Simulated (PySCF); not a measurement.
# How long does PBE0 take for C5H5F2NO2?

C5H5F2NO2 (SMILES CC(=O)COC(F)(F)C#N) has 15 atoms, and is taken here as neutral and with spin multiplicity 1. An NMR calculation at the PBE0/pcSseg-1 level (195 basis functions) took 31 s in PySCF, on 1 thread of an Arm Neoverse V2.

Neighbour distances include: C–F 1.36 to 1.38 Å, C–O 1.20 to 1.43 Å, C–N 1.14 Å, C–C 1.47 to 1.53 Å. NMR calculations, computed with PySCF 2.14.0 (with in-house routines). Settings: pcSseg-1 (195 functions); density fitting. Each one ran with 1 thread of an Arm Neoverse V2.
- revPBE: 34 s; mean C shielding 77.2 ppm, mean H shielding 28.67 ppm, HOMO–LUMO gap 4.15 eV
- PBE0 (also field gradients and fields on a grid): 31 s; mean C shielding 79.8 ppm, mean H shielding 28.62 ppm, HOMO–LUMO gap 6.93 eV

No ratio is drawn from the two times, since the runs differ in settings.

Times are wall-clock times, each measured once on a shared host, where other jobs can slow it. Results belong to these settings; their convergence is not shown here.
